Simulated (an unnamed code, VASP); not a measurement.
CdPbCl4 at 2 levels of theory: results, times and hardware

The system is a crystal of composition CdPbCl4. A relaxation of cell and atoms at the r²SCAN+rVV10 level (6 atoms, 6×6×4 k mesh) finished in 30 min in VASP, with 1 MPI rank on an Intel Xeon.

Starting cell: 6 atoms, space group P4/mmm, edges of 4.700, 4.700 and 6.791 Å, angles of 90°, 25.00 Å³ per atom. Relaxation of cell and atoms, computed with VASP 6.6.1. Settings: plane waves to 550 eV with PAW (Cd, Cl, Pb_d); a 6×6×4 k mesh; no spin polarisation. r²SCAN+rVV10 took 30 min with 1 MPI rank on an Intel Xeon. Result: relaxed volume 25.41 Å³/atom, gap 2.48 eV.

The time of r²SCAN+rVV10 includes a first relaxation with PBE, which took 7.0 min.

Starting cell: 6 atoms, space group P4/mmm, edges of 4.961, 4.961 and 7.139 Å, angles of 90°, 29.28 Å³ per atom. Relaxation of cell and atoms, run with the unnamed code. Settings: plane waves to 420 eV with PAW; a 4×4×4 k mesh; no spin polarisation; PBEsol. Result: relaxed volume 25.00 Å³/atom, gap 1.96 eV.

Each step of the r²SCAN+rVV10 run was launched with:
    mpirun -np 1 vasp_std > vasp.out

Times are wall-clock times, each measured once on a shared host, where other jobs can slow it. The unnamed code was a development build of December 2026. Gaps are read on the k mesh, which can miss the band edges. Results belong to these settings; their convergence is not shown here.
